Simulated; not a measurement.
# The cost of calculations on C31H19F3OSe4

C31H19F3OSe4 has 58 atoms, and is taken here as neutral and with spin multiplicity 1. A run at the PBE0-D4/def2-SVP level (713 basis functions) took 4.8 s, on one NVIDIA H100 GPU and 4 threads of an AMD EPYC 7R13 (Zen 3), building on an earlier run. Every run below took under ten seconds.

Neighbour distances include: C–Se 1.79 to 2.00 Å, C–F 1.32 to 1.35 Å, C–O 1.36 to 1.42 Å, C–C 1.34 to 1.46 Å. Single points, run with an electronic-structure code. Settings: def2-SVP (713 functions); no search from other starts; density fitting; started from an earlier run. Each one ran with one NVIDIA H100 GPU and 4 threads of an AMD EPYC 7R13 (Zen 3).

| Method | Energy (hartree) | HOMO–LUMO gap (eV) | Dipole (D) | Wall time | Notes |
| --- | --- | --- | --- | --- | --- |
| PBE-D4 | −11167.97086 | 0.20 | – | 3.9 s |  |
| r²SCAN-D4 | −11170.29797 | 0.27 | 3.76 | 8.0 s | also forces |
| PBE0-D4 | −11168.30179 | 1.17 | – | 4.8 s |  |

No ratio to PBE-D4 is drawn for r²SCAN-D4 or PBE0-D4, because of different settings or a start from an earlier run.

The PBE0-D4 run was launched with `dft run in.yaml --threads 4 --pin off --events-out ev --progress --plain --max-ram 63488MiB --backend cuda --devices 0, --max-vram 37GiB`.

Each time is the wall time of a single run on a shared host, where other jobs can slow it. Other jobs may have used the GPU too. The times of the program are those of a development build of December 2026. The results hold for the settings shown, and need not be converged.
